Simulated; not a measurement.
What HF and r²SCAN cost for Si2HOF2

Si2HOF2 (SMILES F[SiH-]F.[O+]#[Si-]) has 6 atoms, and is taken here with a charge of −1 and with spin multiplicity 1. A run at the r²SCAN-D4/def2-SVPD level (125 basis functions) needed 1.5 s, on 2 threads of an Intel Xeon 6975P-C (Granite Rapids). Every run below took under ten seconds.

Neighbour distances: Si–F 1.71 Å, Si–O 1.52 Å, Si–H 1.52 Å. No bond of normal length joins SiHF2 and SiO, which come within 2.73 Å. Single points, run with an electronic-structure code. Hardware for each run: 2 threads of an Intel Xeon 6975P-C (Granite Rapids).

Method     Basis                      Energy (hartree)  HOMO–LUMO gap (eV)  Wall time  Notes
r²SCAN-D4  def2-SVPD (125 functions)  −854.09275        1.74                1.5 s      no search from other starts
HF         STO-3G (34 functions)      −841.51287        –                   0.12 s

No ratio is drawn from the two times, since the runs differ in settings. The highest filled level lies above zero in at least one run, where the extra charge is then held only by the finite basis.

The r²SCAN-D4/def2-SVPD run was launched with:
    dft run input.yaml --threads 2 --pin off --max-ram 4350MiB --events-out events.jsonl --progress --plain --runs-dir runs

Each time is the wall time of a single run on a host shared with other jobs, which makes it rough. The times of the program are those of a development build of December 2026. Unless noted, its times include a search for a lower state from other starts. Results belong to these settings; their convergence is not shown here.
